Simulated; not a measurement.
How long does PBE0 take for Sb2As2?

Sb2As2 has 4 atoms, and is taken here as neutral and with spin multiplicity 3, which need not be its ground state. A run at the PBE0-D4/def2-TZVP level (196 basis functions) finished in 37 s, on 4 threads of an AMD EPYC 7R43 (Zen 3). Every run below took under a minute.

Neighbour distances: Sb–Sb 2.80 Å, Sb–As 2.64 Å, As–As 2.45 Å. Single points, run with an electronic-structure code. Settings: def2-TZVP (196 functions); unrestricted; no search from other starts; core potential. Hardware for each run: 4 threads of an AMD EPYC 7R43 (Zen 3).

Method     Energy (hartree)  Wall time  Notes
PBE-D4     −4951.63583       10 s       started from an earlier run
r²SCAN-D4  −4952.46692       18 s       started from an earlier run
PBE0-D4    −4951.77467       37 s

No ratio to PBE-D4 is drawn for r²SCAN-D4 or PBE0-D4, because of different settings or a start from an earlier run.

The PBE0-D4 run was launched with:
    dft run in.yaml --threads 4 --pin off --events-out ev --progress --plain --max-ram 3916MiB

Times are wall-clock times, each measured once on a host shared with other jobs, which makes it rough. The times of the program are those of a development build of December 2026. Results belong to these settings; their convergence is not shown here.
